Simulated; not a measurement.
# What PBE and CCSD(T) cost for CH4FNZn

CH4FNZn (SMILES FC[NH][ZnH]) has 8 atoms, and is taken here as neutral and with spin multiplicity 1. A run at the CCSD(T)/def2-TZVPP level (213 basis functions) took 35 s, on 4 threads of an Intel Xeon Platinum 8581C (Emerald Rapids).

Neighbour distances include: Zn–N 1.84 Å, C–F 1.42 Å, C–N 1.40 Å, Zn–H 1.52 Å. Single points, run with an electronic-structure code. Each one ran with 4 threads of an Intel Xeon Platinum 8581C (Emerald Rapids).

| Method | Basis | Energy (hartree) | Correlation energy (hartree) | HOMO–LUMO gap (eV) | Dipole (D) | Wall time | Notes |
| --- | --- | --- | --- | --- | --- | --- | --- |
| PBE-D4 | def2-TZVPP (213 functions) | −1974.10317 | – | 4.58 | 1.74 | 1.1 s | also forces |
| r²SCAN-D4 | def2-TZVPP (213 functions) | −1974.47027 | – | 5.24 | 1.78 | 1.9 s | also forces |
| B3LYP-D4 | def2-TZVPP (213 functions) | −1974.64333 | – | 6.15 | 1.82 | 2.0 s | also forces |
| PBE0-D4 | def2-TZVPP (213 functions) | −1974.12565 | – | 6.66 | – | 1.3 s |  |
| ωB97X-V | def2-TZVPP (213 functions) | −1974.34809 | – | 10.80 | – | 3.0 s |  |
| B2PLYP | def2-TZVPP (213 functions) | −1974.16673 | – | – | – | 2.3 s | 12 frozen orbitals |
| MP2 | def2-QZVPP (391 functions) | −1973.24200 | −1.23650 | – | – | 8.0 s | 12 frozen orbitals |
| CCSD(T) | def2-TZVPP (213 functions) | −1973.11333 | −1.15852 | – | – | 35 s | 12 frozen orbitals |

With matching settings and hardware, r²SCAN-D4/def2-TZVPP took about 1.8 times as long as PBE-D4/def2-TZVPP, and B3LYP-D4/def2-TZVPP about 1.8 times. No ratio to PBE-D4/def2-TZVPP is drawn for the other higher levels, since the runs differ in settings.

The CCSD(T)/def2-TZVPP run was launched with `dft run in.yaml --threads 4 --pin off --events-out ev --progress --plain --max-ram 10444MiB`.

Each time is the wall time of a single run on a host shared with other jobs, which makes it rough. The program was a development build of December 2026, and later builds may differ in speed. Unless noted, its times include a search for a lower state from other starts. The results hold for the settings shown, and need not be converged.
